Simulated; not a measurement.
# Timings for C7H4F2: r²SCAN, CCSD(T) and more

C7H4F2 (SMILES Fc1cccc2c1C2F) has 13 atoms, and is taken here as neutral and with spin multiplicity 1. A run at the CCSD(T)/def2-SVP level (146 basis functions) took 47 s, on 4 threads of an Arm Neoverse V1. Every run below took under a minute.

Neighbour distances: C–F 1.33 to 1.37 Å, C–C 1.37 to 1.48 Å, C–H 1.09 to 1.10 Å. Single points, run with an electronic-structure code. Hardware for each run: 4 threads of an Arm Neoverse V1.

| Method | Basis | Energy (hartree) | Correlation energy (hartree) | Wall time | Notes |
| --- | --- | --- | --- | --- | --- |
| MP2 | def2-TZVPP (335 functions) | −467.93275 | −1.58432 | 11 s | 9 frozen orbitals |
| CCSD(T) | def2-SVP (146 functions) | −467.15716 | −1.35069 | 47 s | 9 frozen orbitals |

No cost ratio is given, since the runs differ in settings.

Another geometry was used too. Neighbour distances: C–F 1.34 to 1.37 Å, C–C 1.36 to 1.48 Å, C–H 1.08 to 1.09 Å. Single point, run with an electronic-structure code. Settings: def2-SVP (146 functions); no search from other starts. r²SCAN-D4 took 2.1 s on 4 threads of an Arm Neoverse V1. Result: energy −468.14689 hartree.

The CCSD(T)/def2-SVP run was launched with `dft run input.yaml --threads 4 --pin off --max-ram 7830MiB --events-out events.jsonl --progress --plain --runs-dir runs`.

Times are wall-clock times, each measured once on a host shared with other jobs, which makes it rough. The program was a development build of December 2026, and later builds may differ in speed. Unless noted, its times include a search for a lower state from other starts. The results hold for the settings shown, and need not be converged.
